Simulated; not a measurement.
What r²SCAN and CCSD(T) cost for C5H3F3O

C5H3F3O (SMILES O=CCC#CC(F)(F)F) has 12 atoms, and is taken here as neutral and with spin multiplicity 1. A run at the CCSD(T)/def2-SVP level (141 basis functions) finished in 23 s, on 2 threads of an Intel Xeon 6975P-C (Granite Rapids). Every run below took under a minute.

Neighbour distances: C–F 1.34 Å, C–O 1.20 Å, C–C 1.21 to 1.54 Å, C–H 1.10 to 1.12 Å. Single points, computed with an electronic-structure code. Hardware for each run: 2 threads of an Intel Xeon 6975P-C (Granite Rapids).

Method   Basis                       Energy (hartree)  Correlation energy (hartree)  Wall time  Notes
MP2      def2-TZVPP (321 functions)  −566.17081        −1.73897                      8.7 s      9 frozen orbitals
CCSD(T)  def2-SVP (141 functions)    −565.19398        −1.44296                      23 s       9 frozen orbitals

No cost ratio is given, since the runs differ in settings.

Another geometry was used too. Neighbour distances: C–F 1.34 to 1.35 Å, C–O 1.19 Å, C–C 1.20 to 1.52 Å, C–H 1.09 to 1.11 Å. Single point, computed with an electronic-structure code. Settings: def2-SVP (141 functions); no search from other starts. r²SCAN-D4 took 1.3 s on 2 threads of an Intel Xeon 6975P-C (Granite Rapids). Result: energy −566.30599 hartree, HOMO–LUMO gap 4.67 eV.

The CCSD(T)/def2-SVP run was launched with:
    dft run input.yaml --threads 2 --pin off --max-ram 5220MiB --events-out events.jsonl --progress --plain --runs-dir runs

Each time is the wall time of a single run on a host shared with other jobs, which makes it rough. The times of the program are those of a development build of December 2026. Unless noted, its times include a search for a lower state from other starts. The results hold for the settings shown, and need not be converged.
